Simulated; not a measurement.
# Timings for B3N4H6Br: r²SCAN, CCSD(T) and more

B3N4H6Br (SMILES NN1BNBNB1Br) has 14 atoms, and is taken here as neutral and with spin multiplicity 1. A run at the CCSD(T)/def2-SVP level (160 basis functions) needed 2.4 min, on 2 threads of an Arm Neoverse V2. Every run below took under five minutes.

Neighbour distances include: B–Br 1.95 Å, N–N 1.43 Å, B–N 1.42 to 1.43 Å, N–H 1.01 to 1.02 Å. Single points, computed with an electronic-structure code. Each run used 2 threads of an Arm Neoverse V2.

| Method | Basis | Energy (hartree) | Correlation energy (hartree) | Wall time | Notes |
| --- | --- | --- | --- | --- | --- |
| MP2 | def2-TZVPP (349 functions) | −2869.51779 | −1.38567 | 24 s | 16 frozen orbitals |
| CCSD(T) | def2-SVP (160 functions) | −2868.70355 | −1.21776 | 2.4 min | 16 frozen orbitals |

No ratio is drawn from the two times, since the runs differ in settings.

Another geometry was used too. Neighbour distances include: B–Br 1.90 Å, N–N 1.43 Å, B–N 1.41 to 1.42 Å, N–H 1.01 to 1.02 Å. Single point, run with an electronic-structure code. Settings: def2-SVP (160 functions); no search from other starts. r²SCAN-D4 took 5.1 s on 2 threads of an Arm Neoverse V2. Result: energy −2870.87038 hartree, HOMO–LUMO gap 4.81 eV.

The CCSD(T)/def2-SVP run was launched with `dft run input.yaml --threads 2 --pin off --max-ram 5220MiB --events-out events.jsonl --progress --plain --runs-dir runs`.

Times are wall-clock times, each measured once on a shared host, where other jobs can slow it. The program was a development build of December 2026, and later builds may differ in speed. Unless noted, its times include a search for a lower state from other starts. The results hold for the settings shown, and need not be converged.
